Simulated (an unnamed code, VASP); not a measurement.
The cost of calculations on PoS

The system is a crystal of composition PoS. A run at the HSE06 level (2 atoms, 6×6×6 k mesh) took 52 min in VASP, with 1 MPI rank on an AMD EPYC 7R13 (Zen 3).

Cell: 2 atoms, space group Fm-3m, edges of 4.222 Å, angles of 60°, 26.62 Å³ per atom. Single points, run with VASP 6.6.1. Settings: no spin polarisation.

Method  Basis                  k mesh    Gap (eV)  Pressure (GPa)  Wall time  Hardware                                                 Notes
PBE     PAW (Po_d, S), 500 eV  10×10×10  none      −0.1            4.3 min    1 MPI rank, Intel Xeon Platinum 8488C (Sapphire Rapids)  symmetry off
revPBE  PAW (Po_d, S), 500 eV  10×10×10  none      1.0             5.1 min    1 MPI rank, Intel Xeon Platinum 8488C (Sapphire Rapids)  symmetry off
r²SCAN  PAW (Po_d, S), 550 eV  10×10×10  none      −0.9            73 s       1 MPI rank, Intel Xeon Platinum 8559C (Emerald Rapids)
HSE06   PAW (Po_d, S), 400 eV  6×6×6     none      −3.0            52 min     1 MPI rank, AMD EPYC 7R13 (Zen 3)

No ratio to PBE is drawn for r²SCAN or HSE06, since the runs differ in hardware and settings. The times of r²SCAN and HSE06 include a first step with PBE, which took 18 s and 6.7 s. A busy host probably lengthened the run of HSE06.

The cell is the same as above. Single points with forces and stress, run with the unnamed code. Settings: plane waves to 600 eV with PAW; no spin polarisation. Each one ran with 2 threads of an Arm Neoverse V1.

Method  k mesh    Gap (eV)  Pressure (GPa)  Notes
PBE     10×10×10  none      0.0
r²SCAN  10×10×10  none      −0.8            also populations and fields on a grid
HSE06   6×6×6     none      −2.6            also populations and fields on a grid

No ratio to PBE is drawn for r²SCAN or HSE06, since the runs differ in settings.

Each step of the HSE06 (VASP) run was launched with:
    mpirun -np 1 vasp_std > vasp.out

Times are wall-clock times, each measured once on a host shared with other jobs, which makes it rough. Results belong to these settings; their convergence is not shown here.
